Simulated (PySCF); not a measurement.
# C7H11Cl at 2 levels of theory: results, times and hardware

C7H11Cl (SMILES ClCC1CC2CC2C1) has 19 atoms, and is taken here as neutral and with spin multiplicity 1. An NMR calculation at the PBE0/pcSseg-1 level (198 basis functions) finished in 31 s in PySCF, on 1 thread of an Intel Xeon Platinum 8488C (Sapphire Rapids). Every run below took under a minute.

Neighbour distances: C–Cl 1.79 Å, C–C 1.50 to 1.54 Å, C–H 1.08 to 1.09 Å. NMR calculations, run with PySCF 2.14.0 (with in-house routines). Settings: density fitting. Each one ran with 1 thread of an Intel Xeon Platinum 8488C (Sapphire Rapids).
- KT3 (3-21G, 98 functions): 8.9 s; mean C shielding 172.4 ppm, mean H shielding 31.42 ppm, HOMO–LUMO gap 6.83 eV
- PBE0 (pcSseg-1, 198 functions; also field gradients): 31 s; mean C shielding 149.4 ppm, mean H shielding 29.96 ppm, HOMO–LUMO gap 8.76 eV

No cost ratio is given, since the runs differ in settings.

Times are wall-clock times, each measured once on a shared host, where other jobs can slow it. Results belong to these settings; their convergence is not shown here.
